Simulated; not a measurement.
# SiSeOClF: results and run times by method

SiSeOClF (SMILES O=[Si](Cl)[Se]F) has 5 atoms, and is taken here as neutral and with spin multiplicity 1. A run at the r²SCAN-D4/def2-SVP level (96 basis functions) finished in 1.6 s, on 1 thread of an Intel Xeon 6975P-C (Granite Rapids). Every run below took under ten seconds.

Neighbour distances: Si–Se 2.26 Å, Se–F 1.84 Å, Si–Cl 1.97 Å, Si–O 1.50 Å. Single points, computed with an electronic-structure code. Each run used 1 thread of an Intel Xeon 6975P-C (Granite Rapids).

| Method | Basis | Energy (hartree) | HOMO–LUMO gap (eV) | Wall time | Notes |
| --- | --- | --- | --- | --- | --- |
| r²SCAN-D4 | def2-SVP (96 functions) | −3325.55532 | 3.01 | 1.6 s | no search from other starts |
| HF | STO-3G (46 functions) | −3285.58573 | – | 0.38 s |  |

No ratio is drawn from the two times, since the runs differ in settings.

The r²SCAN-D4/def2-SVP run was launched with `dft run input.yaml --threads 1 --pin off --max-ram 2610MiB --events-out events.jsonl --progress --plain --runs-dir runs`.

Times are wall-clock times, each measured once on a host shared with other jobs, which makes it rough. The times of the program are those of a development build of December 2026. Unless noted, its times include a search for a lower state from other starts. Results belong to these settings; their convergence is not shown here.
